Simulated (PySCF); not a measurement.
C4H5O: results and run times by method

C4H5O (SMILES C=C=CC[O-]) has 10 atoms, and is taken here with a charge of −1 and with spin multiplicity 1. An NMR calculation at the PBE0/pcSseg-1 level (110 basis functions) finished in 4.2 s in PySCF, on 1 thread of an Arm Neoverse V2. Every run below took under ten seconds.

Neighbour distances: C–O 1.30 Å, C–C 1.31 to 1.55 Å, C–H 1.10 to 1.15 Å. NMR calculation, computed with PySCF 2.14.0 (with in-house routines). Settings: pcSseg-1 (110 functions); density fitting. PBE0 took 4.2 s on 1 thread of an Arm Neoverse V2. Result: mean C shielding 59.7 ppm, mean H shielding 25.95 ppm, HOMO–LUMO gap 4.26 eV.

The geometry is the same as above. Single point, run with PySCF 2.14.0 (with in-house routines). Settings: ma-def2-TZVP (205 functions); density fitting. ωB97X-D3(BJ) took 5.8 s on 1 thread of an Arm Neoverse V2. Result: energy −230.75311 hartree, HOMO–LUMO gap 6.31 eV.

Times are wall-clock times, each measured once on a shared host, where other jobs can slow it. Results belong to these settings; their convergence is not shown here.
